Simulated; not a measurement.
# What PBE and r²SCAN cost for Sc2CdIn

The system is a crystal of composition Sc2CdIn. A relaxation of cell and atoms at the r²SCAN level (4 atoms, 12×12×12 k mesh) finished in 1.7 min, on 1 thread of an Intel Xeon Platinum 8259CL (Cascade Lake). Every run below took under five minutes.

Starting cell: 4 atoms, space group Fm-3m, edges of 5.002 Å, angles of 60°, 22.12 Å³ per atom. Relaxations of cell and atoms, computed with an electronic-structure code. Settings: a 12×12×12 k mesh; no spin polarisation.

| Method | Basis | Relaxed volume (Å³/atom) | Gap (eV) | Wall time | Hardware |
| --- | --- | --- | --- | --- | --- |
| PBE | PAW, 420 eV | 22.40 | none | 40 s | 1 thread, Arm Neoverse V2 |
| r²SCAN | PAW, 500 eV | 22.04 | none | 1.7 min | 1 thread, Intel Xeon Platinum 8259CL (Cascade Lake) |

No ratio is drawn from the two times, since the runs differ in hardware and settings.

The r²SCAN run was launched with `dft run input.yaml --threads 1 --pin off --max-ram 2560MiB --backend cpu --events-out ev --progress --plain --runs-dir out`.

Times are wall-clock times, each measured once on a host shared with other jobs, which makes it rough. The times of the program are those of a development build of December 2026. Results belong to these settings; their convergence is not shown here.
